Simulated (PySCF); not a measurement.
# C4H14Si4: results and run times by method

C4H14Si4 (SMILES C[SiH]1[SiH2][SiH](C2CC2)[SiH2]1) has 22 atoms, and is taken here as neutral and with spin multiplicity 1. An NMR calculation at the PBE0/pcSseg-1 level (234 basis functions) finished in 42 s in PySCF, on 1 thread of an Arm Neoverse V2. Every run below took under a minute.

Neighbour distances include: Si–Si 2.37 Å, Si–C 1.88 to 1.89 Å, C–C 1.49 to 1.51 Å, Si–H 1.50 Å. NMR calculations, run with PySCF 2.14.0 (with in-house routines). Settings: pcSseg-1 (234 functions); density fitting. Each run used 1 thread of an Arm Neoverse V2.

| Method | Mean C shielding (ppm) | Mean H shielding (ppm) | HOMO–LUMO gap (eV) | Wall time | Notes |
| --- | --- | --- | --- | --- | --- |
| PBE0 | 185.0 | 29.21 | 6.18 | 42 s | also field gradients |
| mPW1PW91 | 184.1 | 29.28 | 6.20 | 39 s |  |

No ratio is drawn from the two times, since the runs differ in settings.

Times are wall-clock times, each measured once on a host shared with other jobs, which makes it rough. The results hold for the settings shown, and need not be converged.
